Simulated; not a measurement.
Timings for C2H10B2Si: r²SCAN, CCSD(T) and more

C2H10B2Si (SMILES BC([SiH3])BC) has 15 atoms, and is taken here as neutral and with spin multiplicity 1. A run at the CCSD(T)/def2-SVP level (124 basis functions) finished in 24 s, on 2 threads of an Intel Xeon at 2.5 GHz (Skylake/Cascade Lake).

Neighbour distances include: Si–C 1.91 Å, B–C 1.54 to 1.56 Å, Si–H 1.49 to 1.50 Å, C–H 1.10 to 1.11 Å. Single points, computed with an electronic-structure code. Each run used 2 threads of an Intel Xeon at 2.5 GHz (Skylake/Cascade Lake).

Method   Basis                       Energy (hartree)  Correlation energy (hartree)  HOMO–LUMO gap (eV)  Dipole (D)  Wall time  Notes
PBE0     def2-SVPD (184 functions)   −420.92195        –                             7.18                1.02        12 s       also forces
MP2      def2-TZVPP (306 functions)  −420.59257        −0.68611                      –                   –           19 s       9 frozen orbitals
CCSD(T)  def2-SVP (124 functions)    −420.31979        −0.65552                      –                   –           24 s       9 frozen orbitals

No ratio to PBE0/def2-SVPD is drawn for MP2/def2-TZVPP or CCSD(T)/def2-SVP, since the runs differ in settings.

Another geometry was used too. Neighbour distances include: Si–C 1.92 Å, B–C 1.55 to 1.58 Å, Si–H 1.46 to 1.47 Å, C–H 1.09 Å. Single point, run with an electronic-structure code. Settings: def2-SVP (124 functions); no search from other starts. r²SCAN-D4 took 4.5 s on 2 threads of an Intel Xeon at 2.5 GHz (Skylake/Cascade Lake). Result: energy −421.09295 hartree.

The CCSD(T)/def2-SVP run was launched with:
    dft run input.yaml --threads 2 --pin off --max-ram 4350MiB --events-out events.jsonl --progress --plain --runs-dir runs

Each time is the wall time of a single run on a host shared with other jobs, which makes it rough. The times of the program are those of a development build of December 2026. Unless noted, its times include a search for a lower state from other starts. The results hold for the settings shown, and need not be converged.
